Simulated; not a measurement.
# How long does CCSD(T) take for CH6BN?

CH6BN has 9 atoms, and is taken here as neutral and with spin multiplicity 1. A run at the CCSD(T)/def2-TZVPP level (177 basis functions) took 24 s, on 2 threads of an Arm Neoverse V1. Every run below took under a minute.

Neighbour distances include: B–N 1.61 Å, B–C 1.42 Å, N–H 1.02 Å, C–H 1.09 Å. Single points, computed with an electronic-structure code. Each run used 2 threads of an Arm Neoverse V1.

| Method | Basis | Energy (hartree) | Correlation energy (hartree) | HOMO–LUMO gap (eV) | Wall time | Notes |
| --- | --- | --- | --- | --- | --- | --- |
| BLYP-D4 | def2-TZVPP (177 functions) | −121.28895 | – | – | 1.5 s |  |
| PBE-D4 | def2-TZVPP (177 functions) | −121.17033 | – | – | 1.5 s |  |
| B97M-V | def2-TZVPP (177 functions) | −121.34022 | – | – | 6.0 s |  |
| r²SCAN-D4 | def2-TZVPP (177 functions) | −121.26222 | – | – | 2.9 s |  |
| HF | STO-3G (21 functions) | −118.93026 | – | – | 0.10 s |  |
| B3LYP-D4 | def2-TZVPP (177 functions) | −121.35923 | – | – | 1.9 s |  |
| PBE0-D4 | def2-TZVPP (177 functions) | −121.18812 | – | 4.98 | 1.9 s |  |
| ωB97M-V | def2-TZVPP (177 functions) | −121.27042 | – | – | 6.0 s |  |
| PBE-QIDH | def2-TZVPP (177 functions) | −121.16707 | – | – | 3.1 s | 3 frozen orbitals |
| MP2 | def2-QZVPP (351 functions) | −121.05791 | −0.54310 | – | 12 s | 3 frozen orbitals |
| RPA@PBE | def2-TZVPP (177 functions) | −121.34407 | −0.86187 | – | 4.4 s | 3 frozen orbitals |
| CCSD(T) | def2-TZVPP (177 functions) | −121.07254 | −0.56387 | – | 24 s | 3 frozen orbitals |

At the same numerical settings on the same kind of machine, PBE-QIDH/def2-TZVPP took about 2.0 times as long as PBE-D4/def2-TZVPP, RPA@PBE/def2-TZVPP about 2.9 times and CCSD(T)/def2-TZVPP about 16 times. No ratio to PBE-D4/def2-TZVPP is drawn for MP2/def2-QZVPP, since the runs differ in settings.

The CCSD(T)/def2-TZVPP run was launched with `dft run in.yaml --threads 2 --pin off --events-out ev --progress --plain --max-ram 4352MiB`.

Times are wall-clock times, each measured once on a host shared with other jobs, which makes it rough. The program was a development build of December 2026, and later builds may differ in speed. Unless noted, its times include a search for a lower state from other starts. The results hold for the settings shown, and need not be converged.
